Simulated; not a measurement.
# What PBE and HSE06 cost for Na4TeSe

The system is a crystal of composition Na4TeSe. A run at the HSE06 level (6 atoms, 4×4×2 k mesh) took 24 s, on 4 threads of an AMD EPYC 9R45 (Zen 5).

Cell: 6 atoms, space group P4/mmm, edges of 4.963, 4.963 and 7.064 Å, angles of 90°, 28.99 Å³ per atom. Single points with forces, stress and bands on a path, run with an electronic-structure code. Settings: no spin polarisation. Each one ran with 4 threads of an AMD EPYC 9R45 (Zen 5).

| Method | Basis | k mesh | Gap (eV) | Pressure (GPa) | Largest force (eV/Å) | Wall time | Notes |
| --- | --- | --- | --- | --- | --- | --- | --- |
| PBE | PAW, 420 eV | 6×6×4 | 1.93 | 0.6 | 0.002 | 1.9 s | also fields on a grid |
| r²SCAN | PAW, 500 eV | 6×6×4 | 2.48 | 0.0 | 0.002 | 2.6 s |  |
| HSE06 | PAW, 420 eV | 4×4×2 | 2.75 | 0.1 | 0.005 | 24 s | also fields on a grid |
| PBE0 | PAW, 420 eV | 4×4×2 | 3.40 | 0.1 | 0.005 | 24 s |  |
| dielectric-dependent PBE hybrid | PAW, 420 eV | 4×4×2 | 3.35 | 0.1 | 0.005 | 32 s |  |

No ratio to PBE is drawn for the higher levels, since the runs differ in settings.

Starting cell: 6 atoms, space group P4/mmm, edges of 5.005, 5.005 and 7.127 Å, angles of 90°, 29.75 Å³ per atom. Relaxations of cell and atoms, run with an electronic-structure code. Settings: a 6×6×4 k mesh; no spin polarisation. Hardware for each run: 4 threads of an AMD EPYC 9R45 (Zen 5).

| Method | Basis | Relaxed volume (Å³/atom) | Gap (eV) | Wall time | Notes |
| --- | --- | --- | --- | --- | --- |
| LDA | PAW, 420 eV | 27.16 | 1.86 | 5.0 s | also fields on a grid |
| r²SCAN | PAW, 500 eV | 28.99 | 2.48 | 8.9 s |  |

No ratio is drawn from the two times, since the runs differ in settings.

The HSE06 run was launched with `dft run input.yaml --threads 4 --pin off --max-ram 5529MiB --backend cpu --events-out ev --progress --plain --runs-dir out`.

Times are wall-clock times, each measured once on a shared host, where other jobs can slow it. The program was a development build of December 2026, and later builds may differ in speed. Gaps are read on the k mesh, which can miss the band edges. Results belong to these settings; their convergence is not shown here.
